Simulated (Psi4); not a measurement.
Timings for SiHOF2: PBE, MP3 and more

SiHOF2 (SMILES O[Si](F)F) has 5 atoms, and is taken here as neutral and with spin multiplicity 4, which need not be its ground state. A run at the MP3/6-311+G** level (102 basis functions) needed 28 s in Psi4, on 1 thread of an Intel Xeon Platinum 8259CL (Cascade Lake). Every run below took under a minute.

Neighbour distances: Si–F 1.58 to 1.59 Å, Si–O 1.63 Å, O–H 0.96 Å. Single points, computed with Psi4 1.11. Settings: 6-311+G** (102 functions); unrestricted.

Method      Energy (hartree)  Correlation energy (hartree)  Dipole (D)  Wall time  Hardware                                              Notes
PBE         −564.49388        –                             2.05        24 s       1 thread, Intel Xeon Platinum 8559C (Emerald Rapids)  also forces
r²SCAN      −564.76542        –                             2.11        36 s       1 thread, Intel Xeon 6975P-C (Granite Rapids)
B3LYP       −564.91985        –                             2.01        22 s       1 thread, Intel Xeon 6975P-C (Granite Rapids)         also forces
PBE0        −564.50830        –                             2.04        19 s       1 thread, Intel Xeon 6975P-C (Granite Rapids)
DSD-PBEP86  −564.18308        –                             –           38 s       1 thread, Intel Xeon Platinum 8259CL (Cascade Lake)   8 frozen orbitals; density fitting for correlation
MP3         −563.84157        −0.64487                      –           28 s       1 thread, Intel Xeon Platinum 8259CL (Cascade Lake)   8 frozen orbitals

No ratio to PBE is drawn for the higher levels, since the runs differ in hardware and settings.

The MP3 run was launched with:
    psi4 --qcschema input.json -n 1 --memory 1600MB

Each time is the wall time of a single run on a host shared with other jobs, which makes it rough. Results belong to these settings; their convergence is not shown here.
